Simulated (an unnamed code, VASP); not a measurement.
# Timings for SrZrO3: PBEsol and HSE06

The system is a periodic cell of composition SrZrO3. A run at the HSE06 level (40 atoms, 1×1×1 k mesh) took 2.6 min in VASP, on one NVIDIA H100 GPU and 1 MPI rank on an AMD EPYC 7R13 (Zen 3).

Cell: 40 atoms, edges of 8.176 Å, angles of 90°, 13.66 Å³ per atom. Single point with forces and stress, run with VASP 6.6.1. Settings: plane waves to 520 eV with PAW (O, Sr_sv, Zr_sv); a 1×1×1 k mesh; no spin polarisation. HSE06 (PRECFOCK = Fast) took 2.6 min on one NVIDIA H100 GPU and 1 MPI rank on an AMD EPYC 7R13 (Zen 3). Result: gap 5.24 eV, pressure 2.5 GPa, largest force 0.075 eV/Å.

The time of HSE06 includes a first step with PBE, which took 38 s.

Starting cell: 40 atoms, edges of 8.231 Å, angles of 90°, 13.94 Å³ per atom. Relaxation of the atoms and part of the cell, run with the unnamed code. Further output: populations. Settings: plane waves to 420 eV with PAW; a 1×1×1 shifted k mesh; no spin polarisation; symmetry off; PBEsol. Result: relaxed volume 13.66 Å³/atom, gap 4.34 eV.

Each step of the HSE06 run was launched with `mpirun -np 1 vasp_gam > vasp.out`.

Each time is the wall time of a single run on a shared host, where other jobs can slow it. Other jobs may have used the GPU too. Gaps are read on the k mesh, which can miss the band edges. The 1×1×1 mesh is coarse, and a denser one would cost more. The results hold for the settings shown, and need not be converged.
